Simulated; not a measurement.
# Li31CCl32 at 2 levels of theory: results, times and hardware

The system is a supercell of composition Li31CCl32 with a charge of +3 per cell. A run at the HSE06 level (64 atoms, 1×1×1 shifted k mesh) finished in 2.7 min, on 7 threads of an Arm Neoverse V2. Every run below took under five minutes.

Starting cell: 64 atoms, edges of 10.133 Å, angles of 90°, 16.26 Å³ per atom. Relaxation of the atoms, computed with an electronic-structure code. Further output: populations. Settings: plane waves to 420 eV with PAW; a 1×1×1 shifted k mesh; no spin polarisation; symmetry off. PBEsol took 84 s on 7 threads of an Arm Neoverse V2. Result: gap 2.82 eV.

Cell: 64 atoms, edges of 10.133 Å, angles of 90°, 16.26 Å³ per atom. Its atoms' positions may differ from those above. Single point with forces, populations and analysis of states, computed with an electronic-structure code. Settings: plane waves to 420 eV with PAW; a 1×1×1 shifted k mesh; no spin polarisation; symmetry off. HSE06 took 2.7 min on 7 threads of an Arm Neoverse V2. Result: gap 4.27 eV, largest force 0.364 eV/Å.

The HSE06 run was launched with `dft run in.yaml --threads 7 --pin off --max-ram 13300MiB --runs-dir r --events-out ev --progress --plain`.

Each time is the wall time of a single run on a shared host, where other jobs can slow it. The program was a development build of December 2026, and later builds may differ in speed. Gaps lie between the cell's highest filled and lowest empty level on the k mesh. The results hold for the settings shown, and need not be converged.
